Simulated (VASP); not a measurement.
# Timings for CdB2O4: PBE and r²SCAN

The system is a periodic cell of composition CdB2O4. A run at the r²SCAN level (42 atoms, 3×3×3 k mesh) needed 3.8 min in VASP, on one NVIDIA H100 GPU and 4 MPI ranks on an AMD EPYC 7R13 (Zen 3). Every run below took under five minutes.

Cell: 42 atoms, space group R3c, edges of 7.802 Å, angles of 96.7°, 11.05 Å³ per atom. Single points with forces, stress and field gradients, run with VASP 6.6.1. Settings: a 3×3×3 k mesh; no spin polarisation.
- PBE (plane waves to 520 eV with PAW (B, Cd, O)): 71 s on one NVIDIA H100 GPU and 1 MPI rank on an AMD EPYC 7R13 (Zen 3); gap 2.71 eV, pressure 0.2 GPa, largest force 0.448 eV/Å
- r²SCAN (plane waves to 580 eV with PAW (B, Cd, O)): 3.8 min on one NVIDIA H100 GPU and 4 MPI ranks on an AMD EPYC 7R13 (Zen 3); gap 3.26 eV, pressure −4.7 GPa, largest force 0.538 eV/Å

No ratio is drawn from the two times, since the runs differ in hardware and settings. The time of r²SCAN includes a first step with PBE, which took 85 s. A busy host probably lengthened the runs of PBE and r²SCAN.

Each step of the r²SCAN run was launched with `mpirun -np 4 vasp_std > vasp.out`.

Times are wall-clock times, each measured once on a host shared with other jobs, which makes it rough. Other jobs may have used the GPU too. Gaps are read on the k mesh, which can miss the band edges. Results belong to these settings; their convergence is not shown here.
